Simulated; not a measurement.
The cost of calculations on MoS2

MoS2 has 3 atoms, and is taken here with a charge of +1 and with spin multiplicity 4, which need not be its ground state. A run at the CCSD(T)/def2-TZVPP level (140 basis functions) needed 17 s, on 4 threads of an Arm Neoverse V1, building on an earlier run.

Neighbour distances: Mo–S 2.13 Å. Single points, run with an electronic-structure code. Settings: unrestricted; no search from other starts; core potential; started from an earlier run. Hardware for each run: 4 threads of an Arm Neoverse V1.

Method        Basis                       Energy (hartree)  Correlation energy (hartree)  Wall time  Notes
PBE-D4        def2-TZVP (114 functions)   −864.02064        –                             1.7 s
revPBE-D4     def2-TZVP (114 functions)   −864.25413        –                             1.7 s
r²SCAN-D4     def2-TZVP (114 functions)   −864.30155        –                             5.5 s
HF            def2-TZVP (114 functions)   −862.33778        –                             2.3 s
CAM-B3LYP-D4  def2-TZVP (114 functions)   −864.26724        –                             6.0 s
HSE06-D4      def2-TZVP (114 functions)   −864.00720        –                             2.8 s
r²SCAN0-D4    def2-TZVP (114 functions)   −864.22533        –                             11 s
MP2           def2-TZVP (114 functions)   −863.02321        −0.68541                      1.3 s      10 frozen orbitals
RPA@PBE       def2-TZVP (114 functions)   −863.36712        −1.10648                      2.3 s      10 frozen orbitals
CCSD(T)       def2-TZVPP (140 functions)  −863.19504        −0.85318                      17 s       10 frozen orbitals

No ratio to PBE-D4/def2-TZVP is drawn for the higher levels, because of different settings or a start from an earlier run. ⟨S²⟩ of the unrestricted determinant reaches 4.18, against 3.75 for a pure spin state. The T1 diagnostic reaches 0.064, so coupled cluster is less dependable here than usual.

The CCSD(T)/def2-TZVPP run was launched with:
    dft run in.yaml --threads 4 --pin off --events-out ev --progress --plain --max-ram 3916MiB

Each time is the wall time of a single run on a shared host, where other jobs can slow it. The program was a development build of December 2026, and later builds may differ in speed. The results hold for the settings shown, and need not be converged.
